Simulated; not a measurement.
# How long does r²SCAN take for Li2H?

The system is a crystal of composition Li2H. A run at the r²SCAN level (6 atoms, 14×10×6 k mesh) needed 1.8 min, on 1 thread of an Arm Neoverse V2. Every run below took under five minutes.

Cell: 6 atoms, space group Pmmn, edges of 2.823, 4.177 and 5.985 Å, angles of 90°, 11.76 Å³ per atom. Single points with forces, stress, bands on a path, DOS, Bader charges, populations and fields on a grid, computed with an electronic-structure code. Settings: a 14×10×6 k mesh; no spin polarisation. Each run used 1 thread of an Arm Neoverse V2.

| Method | Basis | Gap (eV) | Pressure (GPa) | Largest force (eV/Å) | Wall time |
| --- | --- | --- | --- | --- | --- |
| PBE | PAW, 420 eV | none | 0.0 | 0.005 | 79 s |
| r²SCAN | PAW, 500 eV | none | 0.2 | 0.024 | 1.8 min |

No cost ratio is given, since the runs differ in settings.

The r²SCAN run was launched with `dft run input.yaml --threads 1 --pin off --max-ram 3072MiB --backend cpu --events-out ev --progress --plain --runs-dir out`.

Each time is the wall time of a single run on a shared host, where other jobs can slow it. The times of the program are those of a development build of December 2026. The results hold for the settings shown, and need not be converged.
